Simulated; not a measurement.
What HF and r²SCAN cost for CuSi2NH6

CuSi2NH6 has 10 atoms, and is taken here as neutral and with spin multiplicity 1. A run at the r²SCAN-D4/def2-SVP level (111 basis functions) needed 2.0 s, on 2 threads of an Intel Xeon Platinum 8488C (Sapphire Rapids). Every run below took under ten seconds.

Neighbour distances include: Cu–Si 2.93 Å, Cu–N 2.04 Å, Si–N 1.63 to 1.75 Å, Cu–H 1.35 to 1.48 Å. Single points, run with an electronic-structure code. Hardware for each run: 2 threads of an Intel Xeon Platinum 8488C (Sapphire Rapids).

Method     Basis                     Energy (hartree)  HOMO–LUMO gap (eV)  Wall time  Notes
r²SCAN-D4  def2-SVP (111 functions)  −2277.24410       3.65                2.0 s      no search from other starts
HF         STO-3G (47 functions)     −2248.68912       –                   1.2 s

No ratio is drawn from the two times, since the runs differ in settings.

The r²SCAN-D4/def2-SVP run was launched with:
    dft run input.yaml --threads 2 --pin off --max-ram 5220MiB --events-out events.jsonl --progress --plain --runs-dir runs

Each time is the wall time of a single run on a host shared with other jobs, which makes it rough. The program was a development build of December 2026, and later builds may differ in speed. Unless noted, its times include a search for a lower state from other starts. Results belong to these settings; their convergence is not shown here.
